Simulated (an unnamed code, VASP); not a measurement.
# CaPdI4 at 2 levels of theory: results, times and hardware

The system is a crystal of composition CaPdI4. A relaxation of cell and atoms at the r²SCAN+rVV10 level (6 atoms, 4×4×4 k mesh) took 4.0 min in the unnamed code, on 2 threads of an AMD EPYC (Zen 3).

Starting cell: 6 atoms, space group I4, edges of 6.560 Å, angles of 112.7°, 112.7° and 103.2°, 35.90 Å³ per atom. Relaxation of cell and atoms, run with the unnamed code. Settings: plane waves to 500 eV with PAW; a 4×4×4 k mesh; no spin polarisation. r²SCAN+rVV10 took 4.0 min on 2 threads of an AMD EPYC (Zen 3). Result: relaxed volume 36.12 Å³/atom, gap 0.91 eV.

The cell is the same as at the start above. Single point with forces and stress, run with VASP 6.6.1. Settings: plane waves to 500 eV with PAW (Ca_sv, I, Pd); a 4×4×4 k mesh; no spin polarisation. PBEsol result: gap 0.79 eV, pressure 0.0 GPa, largest force 0.014 eV/Å.

The r²SCAN+rVV10 run was launched with `dft run input.yaml --threads 2 --pin off --max-ram 2211MiB --backend cpu --events-out ev --progress --plain --runs-dir out`.

Times are wall-clock times, each measured once on a host shared with other jobs, which makes it rough. The unnamed code was a development build of December 2026, and later builds may differ in speed. Gaps are read on the k mesh, which can miss the band edges. The results hold for the settings shown, and need not be converged.
